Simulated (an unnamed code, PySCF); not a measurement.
C4H8O at 13 levels of theory: results, times and hardware

C4H8O (SMILES CC(C)C=O) has 13 atoms, and is taken here as neutral and with spin multiplicity 1. A run at the CCSD(T)/def2-TZVPP level (267 basis functions) finished in 1.7 min in the unnamed code, on 4 threads of an Intel Xeon Platinum 8375C (Ice Lake).

Neighbour distances: C–O 1.20 Å, C–C 1.51 to 1.53 Å, C–H 1.09 to 1.11 Å. Single points, computed with the unnamed code. Each one ran with 4 threads of an Intel Xeon Platinum 8375C (Ice Lake).

Method     Basis                       Energy (hartree)  Correlation energy (hartree)  HOMO–LUMO gap (eV)  Dipole (D)  Wall time  Notes
LDA        def2-TZVPP (267 functions)  −230.52036        –                             3.81                –           1.2 s
BLYP-D4    def2-TZVPP (267 functions)  −232.46985        –                             3.99                –           1.7 s
B97M-V     def2-TZVPP (267 functions)  −232.53176        –                             4.76                –           5.5 s
r²SCAN-D4  def2-TZVPP (267 functions)  −232.41450        –                             4.49                2.75        3.3 s      also forces
HSE06-D4   def2-TZVPP (267 functions)  −232.26642        –                             5.91                –           2.4 s
LC-ωPBE    def2-TZVPP (267 functions)  −232.40566        –                             11.96               –           2.0 s
PBE0-D4    def2-TZVPP (267 functions)  −232.28021        –                             6.71                –           2.1 s
PBE-QIDH   def2-TZVPP (267 functions)  −232.24078        –                             –                   –           4.5 s      5 frozen orbitals
MP2        def2-QZVPP (525 functions)  −232.06588        −0.97579                      –                   –           20 s       5 frozen orbitals
RPA@PBE    def2-TZVPP (267 functions)  −232.52378        −1.49602                      –                   –           4.1 s      5 frozen orbitals
CCSD(T)    def2-TZVPP (267 functions)  −232.07324        −0.99388                      –                   –           1.7 min    5 frozen orbitals

With matching settings and hardware, PBE-QIDH/def2-TZVPP took about 3.8 times as long as LDA/def2-TZVPP, RPA@PBE/def2-TZVPP about 3.4 times and CCSD(T)/def2-TZVPP about 87 times. No ratio to LDA/def2-TZVPP is drawn for r²SCAN-D4/def2-TZVPP or MP2/def2-QZVPP, since the runs differ in settings.

Another geometry was used too. Neighbour distances: C–O 1.20 Å, C–C 1.51 to 1.53 Å, C–H 1.10 to 1.12 Å. NMR calculations, computed with PySCF 2.14.0 (with in-house routines). Settings: pcSseg-2 (292 functions); density fitting. Each run used 1 thread of an Intel Xeon Platinum 8488C (Sapphire Rapids).

Method  Mean C shielding (ppm)  Mean H shielding (ppm)  HOMO–LUMO gap (eV)
PBE     105.1                   28.82                   3.91
PBE0    110.5                   28.93                   6.65

The CCSD(T)/def2-TZVPP run was launched with:
    dft run in.yaml --threads 4 --pin off --events-out ev --progress --plain --max-ram 10444MiB

Times are wall-clock times, each measured once on a shared host, where other jobs can slow it. The unnamed code was a development build of December 2026, and later builds may differ in speed. Unless noted, its times include a search for a lower state from other starts. Results belong to these settings; their convergence is not shown here.
